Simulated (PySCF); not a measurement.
# How long does PBE0 take for C2H5BO2?

C2H5BO2 (SMILES B1OCCO1) has 10 atoms, and is taken here as neutral and with spin multiplicity 1. An NMR calculation at the PBE0/pcSseg-1 level (110 basis functions) finished in 8.4 s in PySCF, on 1 thread of an Arm Neoverse V2. Every run below took under a minute.

Neighbour distances include: C–O 1.41 Å, B–O 1.36 Å, C–C 1.55 Å, C–H 1.09 Å. NMR calculations, run with PySCF 2.14.0 (with in-house routines). Settings: density fitting. Each one ran with 1 thread of an Arm Neoverse V2.

| Method | Basis | Mean C shielding (ppm) | Mean H shielding (ppm) | HOMO–LUMO gap (eV) | Wall time | Notes |
| --- | --- | --- | --- | --- | --- | --- |
| revPBE | cc-pVTZ (220 functions) | 116.0 | 27.25 | 6.31 | 31 s | continuum solvent, dimethylsulfoxide |
| PBE0 | pcSseg-1 (110 functions) | 118.1 | 27.38 | 9.00 | 8.4 s | also field gradients and fields on a grid |

No cost ratio is given, since the runs differ in settings.

Each time is the wall time of a single run on a shared host, where other jobs can slow it. The results hold for the settings shown, and need not be converged.
